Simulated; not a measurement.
# What PBE and CCSD(T) cost for CH7BBrN

CH7BBrN has 11 atoms, and is taken here as neutral and with spin multiplicity 1. A run at the CCSD(T)/def2-TZVPP level (239 basis functions) needed 96 s, on 8 threads of an Arm Neoverse V1.

Neighbour distances include: B–Br 2.03 Å, C–N 1.47 Å, B–N 1.61 Å, N–H 1.02 Å. The geometry need not be a minimum. Single points, computed with an electronic-structure code. Hardware for each run: 8 threads of an Arm Neoverse V1.

| Method | Basis | Energy (hartree) | Correlation energy (hartree) | HOMO–LUMO gap (eV) | Wall time | Notes |
| --- | --- | --- | --- | --- | --- | --- |
| LDA | def2-TZVPP (239 functions) | −2691.46874 | – | – | 0.75 s |  |
| PBE-D4 | def2-TZVPP (239 functions) | −2695.61827 | – | – | 1.2 s |  |
| B97M-V | def2-TZVPP (239 functions) | −2695.71145 | – | – | 5.5 s |  |
| r²SCAN-D4 | def2-TZVPP (239 functions) | −2696.08478 | – | – | 2.6 s |  |
| HF | STO-3G (40 functions) | −2664.31439 | – | – | 0.10 s |  |
| B3LYP-D4 | def2-TZVPP (239 functions) | −2696.22730 | – | – | 1.6 s |  |
| PBE0-D4 | def2-TZVPP (239 functions) | −2695.73145 | – | 6.90 | 1.7 s |  |
| ωB97M-V | def2-TZVPP (239 functions) | −2695.95993 | – | – | 4.8 s |  |
| PBE-QIDH | def2-TZVPP (239 functions) | −2695.40411 | – | – | 3.0 s | 12 frozen orbitals |
| MP2 | def2-QZVPP (470 functions) | −2694.79969 | −1.15556 | – | 13 s | 12 frozen orbitals |
| RPA@PBE | def2-TZVPP (239 functions) | −2694.84938 | −1.30443 | – | 3.1 s | 12 frozen orbitals |
| CCSD(T) | def2-TZVPP (239 functions) | −2694.46139 | −0.87250 | – | 96 s | 12 frozen orbitals |

At the same numerical settings on the same kind of machine, PBE-QIDH/def2-TZVPP took about 2.5 times as long as PBE-D4/def2-TZVPP, RPA@PBE/def2-TZVPP about 2.6 times and CCSD(T)/def2-TZVPP about 80 times. No ratio to PBE-D4/def2-TZVPP is drawn for MP2/def2-QZVPP, since the runs differ in settings.

The CCSD(T)/def2-TZVPP run was launched with `dft run in.yaml --threads 8 --pin off --events-out ev --progress --plain --max-ram 19148MiB`.

Times are wall-clock times, each measured once on a shared host, where other jobs can slow it. The times of the program are those of a development build of December 2026. Unless noted, its times include a search for a lower state from other starts. The results hold for the settings shown, and need not be converged.
